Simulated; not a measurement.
Timings for C2H4ClIn: BLYP, CCSD(T) and more

C2H4ClIn has 8 atoms, and is taken here as neutral and with spin multiplicity 1. A run at the CCSD(T)/def2-TZVPP level (210 basis functions) took 3.4 min, on 2 threads of an Arm Neoverse V1.

Neighbour distances: C–Cl 1.72 Å, C–C 1.33 Å, In–H 1.85 Å, C–H 1.08 Å. No bond of normal length joins C2H3Cl and InH, which come within 2.62 Å. Single points, computed with an electronic-structure code. Hardware for each run: 2 threads of an Arm Neoverse V1.

Method        Basis                         Energy (hartree)  Correlation energy (hartree)  HOMO–LUMO gap (eV)  Dipole (D)  Wall time  Notes
BLYP-D4       def2-TZVPP (210 functions)    −728.89345        –                             2.45                –           3.9 s      core potential
revPBE-D4     def2-TZVPP (210 functions)    −728.92434        –                             2.52                –           3.8 s      core potential
B97M-V        def2-TZVPP (210 functions)    −728.84131        –                             2.61                –           19 s       core potential
r²SCAN-D4     def2-TZVPP (210 functions)    −728.94306        –                             2.87                1.75        9.5 s      core potential; also forces
HF            ANO-RCC-VTZP (218 functions)  −6417.21405       –                             –                   2.07        39 s       also forces
CAM-B3LYP-D4  def2-TZVPP (210 functions)    −728.90375        –                             6.08                –           6.5 s      core potential
HSE06-D4      def2-TZVPP (210 functions)    −728.69364        –                             3.31                –           6.0 s      core potential
PBE0-D4       def2-TZVPP (210 functions)    −728.70783        –                             4.06                –           5.5 s      core potential
B2PLYP        def2-TZVPP (210 functions)    −728.53525        –                             –                   –           11 s       11 frozen orbitals; core potential
MP2           def2-QZVPP (386 functions)    −727.82018        −1.03273                      –                   –           33 s       11 frozen orbitals; core potential
RPA@PBE       def2-TZVPP (210 functions)    −727.98676        −1.26859                      –                   –           11 s       11 frozen orbitals; core potential
CCSD(T)       def2-TZVPP (210 functions)    −727.63916        −0.86893                      –                   –           3.4 min    11 frozen orbitals; core potential

On like hardware and at like settings, B2PLYP/def2-TZVPP took about 2.8 times as long as BLYP-D4/def2-TZVPP, RPA@PBE/def2-TZVPP about 2.7 times and CCSD(T)/def2-TZVPP about 53 times. No ratio to BLYP-D4/def2-TZVPP is drawn for r²SCAN-D4/def2-TZVPP or MP2/def2-QZVPP, since the runs differ in settings.

The CCSD(T)/def2-TZVPP run was launched with:
    dft run in.yaml --threads 2 --pin off --events-out ev --progress --plain --max-ram 4352MiB

Each time is the wall time of a single run on a host shared with other jobs, which makes it rough. The times of the program are those of a development build of December 2026. Unless noted, its times include a search for a lower state from other starts. Results belong to these settings; their convergence is not shown here.
